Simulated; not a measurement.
# Timings for SiPH2O2: r²SCAN, CCSD(T) and more

SiPH2O2 has 6 atoms, and is taken here as neutral and with spin multiplicity 2. A run at the CCSD(T)/def2-SVP level (74 basis functions) finished in 22 s, on 1 thread of an AMD EPYC (Zen 3).

Neighbour distances: Si–P 2.44 Å, P–O 1.70 Å, Si–O 1.70 Å, Si–H 1.48 Å. Single points, run with an electronic-structure code. Settings: unrestricted. Hardware for each run: 1 thread of an AMD EPYC (Zen 3).
- PBE0 (def2-TZVPD, 184 functions; also forces): 27 s; energy −782.24052 hartree, dipole 1.44 D
- MP2 (def2-TZVPP, 174 functions; 12 frozen orbitals): 17 s; energy −781.43954 hartree, correlation energy −0.70120 hartree
- CCSD(T) (def2-SVP, 74 functions; 12 frozen orbitals): 22 s; energy −780.89217 hartree, correlation energy −0.59226 hartree

No ratio to PBE0/def2-TZVPD is drawn for MP2/def2-TZVPP or CCSD(T)/def2-SVP, since the runs differ in settings.

Another geometry was used too. Neighbour distances: Si–P 2.46 Å, P–O 1.69 Å, Si–O 1.68 Å, Si–H 1.45 Å. Single point, computed with an electronic-structure code. Settings: def2-SVP (74 functions); unrestricted; no search from other starts. r²SCAN-D4 took 6.3 s on 1 thread of an AMD EPYC (Zen 3). Result: energy −782.09490 hartree.

The CCSD(T)/def2-SVP run was launched with `dft run input.yaml --threads 1 --pin off --max-ram 2610MiB --events-out events.jsonl --progress --plain --runs-dir runs`.

Times are wall-clock times, each measured once on a host shared with other jobs, which makes it rough. The times of the program are those of a development build of December 2026. Unless noted, its times include a search for a lower state from other starts. Results belong to these settings; their convergence is not shown here.
